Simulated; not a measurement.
# CH7AlClNO2 at 2 levels of theory: results, times and hardware

CH7AlClNO2 has 13 atoms, and is taken here as neutral and with spin multiplicity 1. A geometry optimisation at the PBE0/6-31G* level (112 basis functions) took 58 s, on 2 threads of an Intel Xeon Platinum 8488C (Sapphire Rapids). Every run below took under five minutes.

Neighbour distances at the start include: Al–O 1.70 Å, Al–N 1.87 Å, C–N 1.45 Å, Cl–H 1.32 Å. No bond of normal length joins CH6AlNO2 and HCl, which come within 2.31 Å. Geometry optimisation, computed with an electronic-structure code. Settings: 6-31G* (112 functions). PBE0 took 58 s on 2 threads of an Intel Xeon Platinum 8488C (Sapphire Rapids). Result: energy −949.78655 hartree, dipole 4.30 D.

Neighbour distances at the start include: Al–O 1.71 to 1.73 Å, Al–N 1.88 Å, C–N 1.48 Å, Cl–H 1.34 Å. No bond of normal length joins CH6AlNO2 and HCl, which come within 2.30 Å. Geometry optimisation, computed with an electronic-structure code. Settings: 6-31G (76 functions). PBE-D4 took 1.7 min on 2 threads of an Arm Neoverse V2. Result: energy −949.62405 hartree, dipole 4.09 D.

The PBE0/6-31G* run was launched with `dft run input.yaml --threads 2 --pin off --max-ram 3072MiB --backend cpu --events-out ev --progress --plain --runs-dir out`.

Each time is the wall time of a single run on a host shared with other jobs, which makes it rough. The program was a development build of December 2026, and later builds may differ in speed. Unless noted, its times include a search for a lower state from other starts. Results belong to these settings; their convergence is not shown here.
